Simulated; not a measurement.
CuCl4 at 3 levels of theory: results, times and hardware

CuCl4 has 5 atoms, and is taken here as neutral and with spin multiplicity 2. A run at the PBE0-D4/def2-TZVPD level (232 basis functions) took 43 s, on 4 threads of an Intel Xeon Platinum 8488C (Sapphire Rapids), building on an earlier run. Every run below took under a minute.

Neighbour distances: Cu–Cl 2.21 Å. Single points, run with an electronic-structure code. Settings: def2-TZVPD (232 functions); unrestricted; no search from other starts; started from an earlier run. Each one ran with 4 threads of an Intel Xeon Platinum 8488C (Sapphire Rapids).

Method     Energy (hartree)  Wall time
PBE-D4     −3480.44452       3.5 s
r²SCAN-D4  −3481.29175       8.5 s
PBE0-D4    −3480.53816       43 s

No ratio to PBE-D4 is drawn for r²SCAN-D4 or PBE0-D4, because of a start from an earlier run.

The PBE0-D4 run was launched with:
    dft run in.yaml --threads 4 --pin off --events-out ev --progress --plain --max-ram 3916MiB

Each time is the wall time of a single run on a shared host, where other jobs can slow it. The times of the program are those of a development build of December 2026. The results hold for the settings shown, and need not be converged.
